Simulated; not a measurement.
# Timings for Ga13N14H34: PBE, PBE0 and more

Ga13N14H34 has 61 atoms, and is taken here as neutral and with spin multiplicity 2. A run at the PBE0-D4/def2-TZVP level (1262 basis functions) finished in 41 s, on one NVIDIA H100 GPU and 11 threads of an AMD EPYC 7R13 (Zen 3). Every run below took under a minute.

Neighbour distances: Ga–N 1.93 to 2.06 Å, Ga–H 1.57 to 1.60 Å, N–H 1.03 to 1.04 Å. Single points, computed with an electronic-structure code. Settings: def2-TZVP (1262 functions); unrestricted; no search from other starts; density fitting. Each run used one NVIDIA H100 GPU and 11 threads of an AMD EPYC 7R13 (Zen 3).

| Method | Energy (hartree) | Wall time | Notes |
| --- | --- | --- | --- |
| BLYP-D4 | −25812.07907 | 23 s | started from an earlier run |
| PBE-D4 | −25806.62167 | 28 s | started from an earlier run |
| PBE0-D4 | −25807.18716 | 41 s |  |

No ratio to PBE-D4 is drawn for PBE0-D4, since the runs differ in settings.

The PBE0-D4 run was launched with `dft run in.yaml --threads 11 --pin off --events-out ev --progress --plain --max-ram 174080MiB --backend cuda --devices 0, --max-vram 75GiB`.

Times are wall-clock times, each measured once on a shared host, where other jobs can slow it. The program was a development build of December 2026, and later builds may differ in speed. The results hold for the settings shown, and need not be converged.
